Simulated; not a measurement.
# What PBE and PBE0 cost for C2H28Sn13

C2H28Sn13 has 43 atoms, and is taken here with a charge of −1 and with spin multiplicity 2. A run at the PBE0-D4/def2-SVP level (506 basis functions) finished in 11 s, on one NVIDIA H100 GPU and 2 threads of an AMD EPYC 7R13 (Zen 3). Every run below took under a minute.

Neighbour distances: Sn–Sn 2.81 to 2.82 Å, Sn–C 2.19 Å, Sn–H 1.73 to 1.74 Å, C–H 1.11 Å. Single points, computed with an electronic-structure code. Settings: def2-SVP (506 functions); unrestricted; no search from other starts; density fitting; core potential. Each one ran with one NVIDIA H100 GPU and 2 threads of an AMD EPYC 7R13 (Zen 3).

| Method | Energy (hartree) | Wall time | Notes |
| --- | --- | --- | --- |
| BLYP-D4 | −2878.25254 | 8.5 s | started from an earlier run |
| PBE-D4 | −2878.86139 | 4.9 s | started from an earlier run |
| PBE0-D4 | −2879.03586 | 11 s |  |

No ratio to PBE-D4 is drawn for PBE0-D4, since the runs differ in settings. The highest filled level lies above zero in at least one run, where the extra charge is then held only by the finite basis.

The PBE0-D4 run was launched with `dft run in.yaml --threads 2 --pin off --events-out ev --progress --plain --max-ram 22528MiB --backend cuda --devices 0, --max-vram 18GiB`.

Each time is the wall time of a single run on a host shared with other jobs, which makes it rough. Other jobs may have used the GPU too. The program was a development build of December 2026, and later builds may differ in speed. The results hold for the settings shown, and need not be converged.
